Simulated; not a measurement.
# C2H6ClSi: results and run times by method

C2H6ClSi (SMILES [CH2][SiH](C)Cl) has 10 atoms, and is taken here as neutral and with spin multiplicity 2. A run at the CCSD(T)/def2-SVP level (94 basis functions) took 24 s, on 2 threads of an Intel Xeon at 2.5 GHz (Skylake/Cascade Lake).

Neighbour distances: Si–Cl 2.10 Å, Si–C 1.85 to 1.87 Å, Si–H 1.49 Å, C–H 1.10 Å. Single points, run with an electronic-structure code. Settings: unrestricted. Each run used 2 threads of an Intel Xeon at 2.5 GHz (Skylake/Cascade Lake).
- PBE0 (def2-TZVPD, 217 functions; also forces): 21 s; energy −829.20553 hartree, dipole 2.13 D
- MP2 (def2-TZVPP, 230 functions; 12 frozen orbitals): 14 s; energy −828.38025 hartree, correlation energy −0.63093 hartree
- CCSD(T) (def2-SVP, 94 functions; 12 frozen orbitals): 24 s; energy −827.95655 hartree, correlation energy −0.55882 hartree

No ratio to PBE0/def2-TZVPD is drawn for MP2/def2-TZVPP or CCSD(T)/def2-SVP, since the runs differ in settings.

Another geometry was used too. Neighbour distances: Si–Cl 2.03 Å, Si–C 1.84 to 1.91 Å, Si–H 1.47 Å, C–H 1.07 to 1.09 Å. Single point, computed with an electronic-structure code. Settings: def2-SVP (94 functions); unrestricted; no search from other starts. r²SCAN-D4 took 4.2 s on 2 threads of an Intel Xeon at 2.5 GHz (Skylake/Cascade Lake). Result: energy −829.12275 hartree.

The CCSD(T)/def2-SVP run was launched with `dft run input.yaml --threads 2 --pin off --max-ram 4350MiB --events-out events.jsonl --progress --plain --runs-dir runs`.

Each time is the wall time of a single run on a host shared with other jobs, which makes it rough. The program was a development build of December 2026, and later builds may differ in speed. Unless noted, its times include a search for a lower state from other starts. The results hold for the settings shown, and need not be converged.
